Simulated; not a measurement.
# What PBE and PBE0 cost for C4H12MoO4

C4H12MoO4 has 21 atoms, and is taken here with a charge of −1 and with spin multiplicity 4, which need not be its ground state. A run at the PBE0-D4/def2-TZVP level (360 basis functions) needed 78 s, on 4 threads of an Arm Neoverse V1. Every run below took under five minutes.

Neighbour distances: Mo–O 1.88 to 1.93 Å, C–O 1.40 to 1.41 Å, C–H 1.10 to 1.11 Å. Single points, computed with an electronic-structure code. Settings: def2-TZVP (360 functions); unrestricted; no search from other starts; core potential. Each run used 4 threads of an Arm Neoverse V1.
- PBE-D4 (started from an earlier run): 18 s; energy −528.50640 hartree
- r²SCAN-D4 (started from an earlier run): 34 s; energy −528.79380 hartree
- PBE0-D4: 78 s; energy −528.47176 hartree

No ratio to PBE-D4 is drawn for r²SCAN-D4 or PBE0-D4, because of different settings or a start from an earlier run. The highest filled level lies above zero in at least one run, where the extra charge is then held only by the finite basis.

The PBE0-D4 run was launched with `dft run in.yaml --threads 4 --pin off --events-out ev --progress --plain --max-ram 6963MiB`.

Times are wall-clock times, each measured once on a shared host, where other jobs can slow it. The times of the program are those of a development build of December 2026. The results hold for the settings shown, and need not be converged.
